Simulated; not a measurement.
# How long does CCSD(T) take for C2H6O2SeSi?

C2H6O2SeSi (SMILES O=C(C[SeH])O[SiH3]) has 12 atoms, and is taken here as neutral and with spin multiplicity 1. A run at the CCSD(T)/def2-SVP level (136 basis functions) needed 25 s, on 4 threads of an Arm Neoverse V2. Every run below took under a minute.

Neighbour distances include: C–Se 1.97 Å, Si–O 1.72 Å, C–O 1.21 to 1.35 Å, C–C 1.50 Å. Single points, computed with an electronic-structure code. Hardware for each run: 4 threads of an Arm Neoverse V2.
- MP2 (def2-TZVPP, 298 functions; 18 frozen orbitals): 7.8 s; energy −2919.07447 hartree, correlation energy −1.18671 hartree
- CCSD(T) (def2-SVP, 136 functions; 18 frozen orbitals): 25 s; energy −2918.25179 hartree, correlation energy −1.04022 hartree

No ratio is drawn from the two times, since the runs differ in settings.

Another geometry was used too. Neighbour distances include: C–Se 1.97 Å, Si–O 1.67 Å, C–O 1.20 to 1.32 Å, C–C 1.50 Å. Single point, computed with an electronic-structure code. Settings: def2-SVP (136 functions); no search from other starts. r²SCAN-D4 took 1.9 s on 4 threads of an Arm Neoverse V2. Result: energy −2920.64196 hartree.

The CCSD(T)/def2-SVP run was launched with `dft run input.yaml --threads 4 --pin off --max-ram 7830MiB --events-out events.jsonl --progress --plain --runs-dir runs`.

Each time is the wall time of a single run on a shared host, where other jobs can slow it. The times of the program are those of a development build of December 2026. Unless noted, its times include a search for a lower state from other starts. The results hold for the settings shown, and need not be converged.
